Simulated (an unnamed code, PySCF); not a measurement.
# The cost of calculations on CrNH2O2Cl

CrNH2O2Cl (SMILES [NH2][Cr](=[O])(=[O])[Cl]) has 7 atoms, and is taken here as neutral and with spin multiplicity 1. A run at the CCSD(T)/def2-QZVPP level (394 basis functions) took 60 s in the unnamed code, on one NVIDIA H100 GPU and 2 threads of an AMD EPYC 7R13 (Zen 3).

Neighbour distances: Cr–Cl 2.14 Å, Cr–O 1.54 Å, Cr–N 1.77 Å, N–H 1.01 Å. Single points, computed with the unnamed code.

| Method | Basis | Energy (hartree) | Correlation energy (hartree) | HOMO–LUMO gap (eV) | Dipole (D) | Wall time | Hardware | Notes |
| --- | --- | --- | --- | --- | --- | --- | --- | --- |
| LDA | def2-TZVPP (227 functions) | −1706.11964 | – | 2.82 | – | 2.0 s | 2 threads, AMD EPYC 7R13 (Zen 3) |  |
| BLYP-D4 | def2-TZVPP (227 functions) | −1711.37032 | – | 2.80 | – | 3.3 s | 2 threads, AMD EPYC 7R13 (Zen 3) |  |
| B97M-V | def2-TZVPP (227 functions) | −1710.86536 | – | 3.10 | – | 11 s | 2 threads, AMD EPYC 7R13 (Zen 3) |  |
| r²SCAN-D4 | def2-TZVPP (227 functions) | −1711.16320 | – | 3.07 | 3.80 | 7.0 s | 2 threads, AMD EPYC 7R13 (Zen 3) | also forces |
| HSE06-D4 | def2-TZVPP (227 functions) | −1710.64280 | – | 4.08 | – | 8.0 s | 2 threads, AMD EPYC 7R13 (Zen 3) |  |
| PBE0-D4 | def2-TZVPP (227 functions) | −1710.66676 | – | 4.86 | – | 5.5 s | 2 threads, AMD EPYC 7R13 (Zen 3) |  |
| r²SCAN0-D4 | def2-TZVPP (227 functions) | −1711.00462 | – | 5.02 | – | 10 s | 2 threads, AMD EPYC 7R13 (Zen 3) |  |
| B2PLYP | def2-TZVPP (227 functions) | −1710.91303 | – | – | – | 15 s | 2 threads, AMD EPYC 7R13 (Zen 3) | 13 frozen orbitals |
| RPA@PBE | def2-TZVPP (227 functions) | −1710.31493 | −2.39699 | – | – | 10 s | 2 threads, AMD EPYC 7R13 (Zen 3) | 13 frozen orbitals |
| CCSD(T) | def2-TZVPP (227 functions) | −1709.75880 | −1.73367 | – | – | 19 s | 1 × NVIDIA H100 + 2 threads, AMD EPYC 7R13 (Zen 3) | 13 frozen orbitals |
| CCSD(T) | def2-QZVPP (394 functions) | −1709.91176 | −1.84307 | – | – | 60 s | 1 × NVIDIA H100 + 2 threads, AMD EPYC 7R13 (Zen 3) | 13 frozen orbitals |

On like hardware and at like settings, B97M-V/def2-TZVPP took about 5.5 times as long as LDA/def2-TZVPP, PBE0-D4/def2-TZVPP about 2.7 times and B2PLYP/def2-TZVPP about 7.2 times. No ratio to LDA/def2-TZVPP is drawn for the other higher levels, because of different hardware or settings or possibly different loads on the hosts.

Another geometry was used too. Neighbour distances: Cr–Cl 2.04 Å, Cr–O 1.55 Å, Cr–N 1.80 Å, N–H 1.02 Å. Single points, run with PySCF 2.14.0. Hardware for each run: 1 thread of an Intel Xeon at 2.7 GHz.

| Method | Basis | Energy (hartree) | Correlation energy (hartree) | HOMO–LUMO gap (eV) | Dipole (D) | Notes |
| --- | --- | --- | --- | --- | --- | --- |
| HF | def2-SVP (101 functions) | −1707.40925 | – | 11.10 | 3.60 | also forces |
| PBE0 | def2-SVP (101 functions) | −1710.08302 | – | 4.48 | 3.66 | also forces |
| CCSD(T) | pcseg-1 (101 functions) | −1708.96614 | −1.34293 | – | – | 13 frozen orbitals |

The CCSD(T)/def2-QZVPP run was launched with `dft run in.yaml --threads 2 --pin off --events-out ev --progress --plain --max-ram 20480MiB --backend cuda --devices 0, --max-vram 18GiB`.

Times are wall-clock times, each measured once on a shared host, where other jobs can slow it. Other jobs may have used the GPU too. The times of the unnamed code are those of a development build of December 2026. Unless noted, its times include a search for a lower state from other starts. Results belong to these settings; their convergence is not shown here.
